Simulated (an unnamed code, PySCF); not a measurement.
# What PBE and CCSD(T) cost for Si3NH8Cl

Si3NH8Cl has 13 atoms, and is taken here as neutral and with spin multiplicity 1. A run at the CCSD(T)/def2-TZVPP level (311 basis functions) needed 5.5 s in the unnamed code, on one NVIDIA H100 GPU and 4 threads of an AMD EPYC 7R13 (Zen 3).

Neighbour distances: Si–Cl 2.06 Å, Si–N 1.72 to 1.74 Å, Si–H 1.48 to 1.49 Å. The geometry need not be a minimum. Single points, run with the unnamed code. Each run used one NVIDIA H100 GPU and 4 threads of an AMD EPYC 7R13 (Zen 3).

| Method | Basis | Energy (hartree) | Correlation energy (hartree) | HOMO–LUMO gap (eV) | Wall time | Notes |
| --- | --- | --- | --- | --- | --- | --- |
| BLYP-D4 | def2-TZVPP (311 functions) | −1388.40241 | – | – | 3.1 s |  |
| PBE-D4 | def2-TZVPP (311 functions) | −1387.70756 | – | – | 4.1 s |  |
| B97M-V | def2-TZVPP (311 functions) | −1388.07465 | – | – | 4.6 s |  |
| r²SCAN-D4 | def2-TZVPP (311 functions) | −1388.28408 | – | – | 4.3 s |  |
| B3LYP-D4 | def2-TZVPP (311 functions) | −1388.53154 | – | – | 2.7 s |  |
| PBE0-D4 | def2-TZVPP (311 functions) | −1387.84459 | – | 7.62 | 3.3 s |  |
| ωB97M-V | def2-TZVPP (311 functions) | −1388.30347 | – | – | 5.5 s |  |
| B2PLYP | def2-TZVPP (311 functions) | −1387.88461 | – | – | 5.5 s | 21 frozen orbitals |
| MP2 | def2-QZVPP (577 functions) | −1386.48951 | −0.83756 | – | 6.0 s | 21 frozen orbitals |
| RPA@PBE | def2-TZVPP (311 functions) | −1386.92158 | −1.38964 | – | 6.0 s | 21 frozen orbitals |
| CCSD(T) | def2-TZVPP (311 functions) | −1386.48904 | −0.88087 | – | 5.5 s | 21 frozen orbitals |

No ratio to PBE-D4/def2-TZVPP is drawn for the higher levels, because of different settings or a GPU on a shared host.

Another geometry was used too. Neighbour distances: Si–Cl 2.00 Å, Si–N 1.73 to 1.75 Å, Si–H 1.46 to 1.47 Å. NMR calculations, computed with PySCF 2.14.0 (with in-house routines). Settings: density fitting. Each run used 1 thread of an Arm Neoverse V2.

| Method | Basis | Mean H shielding (ppm) | HOMO–LUMO gap (eV) | Notes |
| --- | --- | --- | --- | --- |
| B97-D | cc-pVDZ (126 functions) | 26.92 | 5.72 | continuum solvent, chloroform |
| PBE0 | pcSseg-1 (153 functions) | 26.75 | 7.66 | also field gradients |

The CCSD(T)/def2-TZVPP run was launched with `dft run in.yaml --threads 4 --pin off --events-out ev --progress --plain --max-ram 66560MiB --backend cuda --devices 0, --max-vram 37GiB`.

Each time is the wall time of a single run on a host shared with other jobs, which makes it rough. Other jobs may have used the GPU too. The unnamed code was a development build of December 2026, and later builds may differ in speed. Unless noted, its times include a search for a lower state from other starts. The results hold for the settings shown, and need not be converged.
